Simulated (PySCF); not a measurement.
# The cost of calculations on C4HNO

C4HNO (SMILES C#CC#N.[C-]#[O+]) has 7 atoms, and is taken here as neutral and with spin multiplicity 1. An NMR calculation at the PBE0/pcSseg-2 level (230 basis functions) needed 30 s in PySCF, on 1 thread of an Intel Xeon 6975P-C (Granite Rapids). Every run below took under a minute.

Neighbour distances: C–O 1.13 Å, C–N 1.16 Å, C–C 1.21 to 1.38 Å, C–H 1.08 Å. No bond of normal length joins C3HN and CO, which come within 2.49 Å. TDDFT calculation with polarisability, run with PySCF 2.14.0 (with in-house routines). Settings: def2-SVPD (131 functions); density fitting. CAM-B3LYP (6 singlets and 2 triplets) took 11 s on 1 thread of an Intel Xeon 6975P-C (Granite Rapids). Result: lowest singlet excitation 5.16 eV, HOMO–LUMO gap 9.69 eV.

The geometry is the same as above. NMR calculation with field gradients, run with PySCF 2.14.0 (with in-house routines). Settings: pcSseg-2 (230 functions); density fitting. PBE0 took 30 s on 1 thread of an Intel Xeon 6975P-C (Granite Rapids). Result: mean C shielding 70.4 ppm, mean H shielding 29.16 ppm, HOMO–LUMO gap 7.19 eV.

Each time is the wall time of a single run on a host shared with other jobs, which makes it rough. Results belong to these settings; their convergence is not shown here.
